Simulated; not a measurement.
# Rh2CdPb at 2 levels of theory: results, times and hardware

The system is a crystal of composition Rh2CdPb. A relaxation of cell and atoms at the r²SCAN level (4 atoms, 12×12×12 k mesh) finished in 2.1 min, on 1 thread of an Arm Neoverse V2.

Starting cell: 4 atoms, space group Fm-3m, edges of 4.668 Å, angles of 60°, 17.98 Å³ per atom. Relaxations of cell and atoms, computed with an electronic-structure code. Settings: a 12×12×12 k mesh; no spin polarisation.

| Method | Basis | Relaxed volume (Å³/atom) | Gap (eV) | Wall time | Hardware |
| --- | --- | --- | --- | --- | --- |
| PBE | PAW, 420 eV | 17.74 | none | 67 s | 1 thread, Arm Neoverse V1 |
| r²SCAN | PAW, 500 eV | 17.18 | none | 2.1 min | 1 thread, Arm Neoverse V2 |

No ratio is drawn from the two times, since the runs differ in hardware and settings.

The r²SCAN run was launched with `dft run input.yaml --threads 1 --pin off --max-ram 2560MiB --backend cpu --events-out ev --progress --plain --runs-dir out`.

Times are wall-clock times, each measured once on a shared host, where other jobs can slow it. The program was a development build of December 2026, and later builds may differ in speed. Results belong to these settings; their convergence is not shown here.
